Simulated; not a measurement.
# Timings for C11: PBE, CCSD(T) and more

C11 (SMILES C1=C=C=C=C=C=C=C=C=C=C=1) has 11 atoms, and is taken here as neutral and with spin multiplicity 1. A run at the CCSD(T)/cc-pVTZ level finished in 19 min, on 8 threads of an Arm Neoverse V1.

Neighbour distances at the start: C–C 1.28 to 1.32 Å. Geometry optimisations, run with an electronic-structure code. Settings: cc-pVTZ. Hardware for each run: 8 threads of an Arm Neoverse V1.
- PBE: 2.5 min; energy −418.34944 hartree, dipole 0.43 D
- B3LYP: 3.8 min; energy −418.85015 hartree, dipole 0.47 D
- ωB97X-V: 8.6 min; energy −418.66783 hartree, dipole 0.64 D

No ratio to PBE is drawn for B3LYP or ωB97X-V, because of possibly different numbers of steps.

Another geometry was used too. Neighbour distances: C–C 1.23 to 1.37 Å. Single point, run with an electronic-structure code. Settings: cc-pVTZ. CCSD(T) (11 frozen orbitals) took 19 min on 8 threads of an Arm Neoverse V1. Result: energy −417.88935 hartree, correlation energy −1.72185 hartree.

The CCSD(T) run was launched with `dft run input.yaml --threads 8 --pin off --max-ram 16384MiB --backend cpu --events-out ev --progress --plain --runs-dir out`.

Times are wall-clock times, each measured once on a shared host, where other jobs can slow it. The times of the program are those of a development build of December 2026. Unless noted, its times include a search for a lower state from other starts. The results hold for the settings shown, and need not be converged.
